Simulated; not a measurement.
# The cost of calculations on CH9AsBGaSi

CH9AsBGaSi has 14 atoms, and is taken here as neutral and with spin multiplicity 1. A run at the CCSD(T)/def2-TZVPP level (326 basis functions) took 20 s, on one NVIDIA H100 GPU and 2 threads of an AMD EPYC 7R13 (Zen 3). Every run below took under a minute.

Neighbour distances include: Ga–As 2.84 Å, Ga–Si 2.71 Å, B–As 2.05 Å, Ga–B 2.22 Å. Single points, run with an electronic-structure code. Each run used one NVIDIA H100 GPU and 2 threads of an AMD EPYC 7R13 (Zen 3).

| Method | Basis | Energy (hartree) | Correlation energy (hartree) | HOMO–LUMO gap (eV) | Dipole (D) | Wall time | Notes |
| --- | --- | --- | --- | --- | --- | --- | --- |
| LDA | def2-TZVPP (326 functions) | −4510.42386 | – | 3.27 | – | 11 s |  |
| revPBE-D4 | def2-TZVPP (326 functions) | −4518.24684 | – | 3.35 | – | 11 s |  |
| B97M-V | def2-TZVPP (326 functions) | −4517.77265 | – | 3.64 | – | 13 s |  |
| r²SCAN-D4 | def2-TZVPP (326 functions) | −4518.52193 | – | 3.64 | 2.07 | 9.5 s | also forces |
| HSE06-D4 | def2-TZVPP (326 functions) | −4517.87144 | – | 4.18 | – | 8.0 s |  |
| LC-ωPBE | def2-TZVPP (326 functions) | −4517.91331 | – | 9.14 | – | 14 s |  |
| PBE0-D4 | def2-TZVPP (326 functions) | −4517.88281 | – | 4.92 | – | 8.5 s |  |
| PBE-QIDH | def2-TZVPP (326 functions) | −4517.11423 | – | – | – | 10 s | 25 frozen orbitals |
| MP2 | def2-QZVPP (632 functions) | −4515.75798 | −1.50207 | – | – | 15 s | 25 frozen orbitals |
| RPA@PBE | def2-TZVPP (326 functions) | −4515.64891 | −1.57912 | – | – | 11 s | 25 frozen orbitals |
| CCSD(T) | def2-TZVPP (326 functions) | −4515.19360 | −1.03469 | – | – | 20 s | 25 frozen orbitals |

No ratio to LDA/def2-TZVPP is drawn for the higher levels, because of different settings or a GPU on a shared host.

The CCSD(T)/def2-TZVPP run was launched with `dft run in.yaml --threads 2 --pin off --events-out ev --progress --plain --max-ram 32768MiB --backend cuda --devices 0, --max-vram 18GiB`.

Each time is the wall time of a single run on a host shared with other jobs, which makes it rough. Other jobs may have used the GPU too. The program was a development build of December 2026, and later builds may differ in speed. Unless noted, its times include a search for a lower state from other starts. The results hold for the settings shown, and need not be converged.
